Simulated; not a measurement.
# What PBE0 and CCSD(T) cost for C2Na2S

C2Na2S has 5 atoms, and is taken here as neutral and with spin multiplicity 1. A run at the CCSD(T)/def2-TZVP level (163 basis functions) needed 61 s, on 2 threads of an Arm Neoverse V1. Every run below took under five minutes.

Neighbour distances: Na–S 2.88 Å, C–S 1.72 Å, Na–C 2.27 to 2.48 Å, C–C 1.27 Å. Single points, run with an electronic-structure code. Hardware for each run: 2 threads of an Arm Neoverse V1.
- PBE0 (def2-TZVPD, 190 functions; also forces): 7.2 s; energy −798.57167 hartree, HOMO–LUMO gap 3.23 eV, dipole 5.27 D
- CCSD(T) (def2-TZVP, 163 functions; 9 frozen orbitals): 61 s; energy −797.86566 hartree, correlation energy −0.87614 hartree

No cost ratio is given, since the runs differ in settings.

The CCSD(T)/def2-TZVP run was launched with `dft run input.yaml --threads 2 --pin off --max-ram 4350MiB --events-out events.jsonl --progress --plain --runs-dir runs`.

Each time is the wall time of a single run on a shared host, where other jobs can slow it. The program was a development build of December 2026, and later builds may differ in speed. Unless noted, its times include a search for a lower state from other starts. Results belong to these settings; their convergence is not shown here.
